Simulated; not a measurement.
# C3H5Cl at 11 levels of theory: results, times and hardware

C3H5Cl (SMILES C#C.CCl) has 9 atoms, and is taken here as neutral and with spin multiplicity 1. A run at the CCSD(T)/def2-TZVPPD level (247 basis functions) needed 51 s, on 4 threads of an Intel Xeon Platinum 8488C (Sapphire Rapids). Every run below took under a minute.

Neighbour distances: C–Cl 1.78 Å, C–C 1.20 Å, C–H 1.06 to 1.09 Å. No bond of normal length joins C2H2 and CH3Cl, which come within 2.78 Å. Single points, computed with an electronic-structure code. Hardware for each run: 4 threads of an Intel Xeon Platinum 8488C (Sapphire Rapids).

| Method | Basis | Energy (hartree) | Correlation energy (hartree) | HOMO–LUMO gap (eV) | Wall time | Notes |
| --- | --- | --- | --- | --- | --- | --- |
| BLYP-D4 | def2-TZVPPD (247 functions) | −577.45620 | – | – | 1.5 s |  |
| PBE-D4 | def2-TZVPPD (247 functions) | −577.15134 | – | – | 1.4 s |  |
| B97M-V | def2-TZVPPD (247 functions) | −577.38188 | – | – | 3.9 s |  |
| r²SCAN-D4 | def2-TZVPPD (247 functions) | −577.39215 | – | – | 2.1 s |  |
| HF | STO-3G (29 functions) | −569.57702 | – | – | 0.10 s |  |
| HSE06-D4 | def2-TZVPPD (247 functions) | −577.18511 | – | – | 2.0 s |  |
| PBE0-D4 | def2-TZVPPD (247 functions) | −577.20044 | – | 8.51 | 2.0 s |  |
| ωB97M-V | def2-TZVPPD (247 functions) | −577.41612 | – | – | 4.6 s |  |
| B2PLYP | def2-TZVPPD (247 functions) | −577.26558 | – | – | 3.9 s | 8 frozen orbitals |
| MP2 | def2-QZVPPD (433 functions) | −576.74818 | −0.73594 | – | 16 s | 8 frozen orbitals |
| CCSD(T) | def2-TZVPPD (247 functions) | −576.75744 | −0.76268 | – | 51 s | 8 frozen orbitals |

At the same numerical settings on the same kind of machine, ωB97M-V/def2-TZVPPD took about 3.4 times as long as PBE-D4/def2-TZVPPD, B2PLYP/def2-TZVPPD about 2.9 times and CCSD(T)/def2-TZVPPD about 37 times. No ratio to PBE-D4/def2-TZVPPD is drawn for MP2/def2-QZVPPD, since the runs differ in settings.

The CCSD(T)/def2-TZVPPD run was launched with `dft run in.yaml --threads 4 --pin off --events-out ev --progress --plain --max-ram 9574MiB`.

Times are wall-clock times, each measured once on a host shared with other jobs, which makes it rough. The program was a development build of December 2026, and later builds may differ in speed. Unless noted, its times include a search for a lower state from other starts. The results hold for the settings shown, and need not be converged.
